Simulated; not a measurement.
# The cost of calculations on AgN2H6

AgN2H6 has 9 atoms, and is taken here as neutral and with spin multiplicity 2. A run at the PBE0-D4/def2-TZVP level (138 basis functions) took 1.8 s, on 4 threads of an Arm Neoverse V2, building on an earlier run. Every run below took under ten seconds.

Neighbour distances: Ag–N 2.12 Å, N–H 1.02 Å. Single points, run with an electronic-structure code. Settings: def2-TZVP (138 functions); unrestricted; no search from other starts; core potential; started from an earlier run. Each one ran with 4 threads of an Arm Neoverse V2.

| Method | Energy (hartree) | Wall time |
| --- | --- | --- |
| PBE-D4 | −260.01088 | 1.4 s |
| r²SCAN-D4 | −260.11409 | 2.8 s |
| PBE0-D4 | −259.99383 | 1.8 s |

No ratio to PBE-D4 is drawn for r²SCAN-D4 or PBE0-D4, because of a start from an earlier run.

The PBE0-D4 run was launched with `dft run in.yaml --threads 4 --pin off --events-out ev --progress --plain --max-ram 3916MiB`.

Each time is the wall time of a single run on a shared host, where other jobs can slow it. The times of the program are those of a development build of December 2026. Results belong to these settings; their convergence is not shown here.
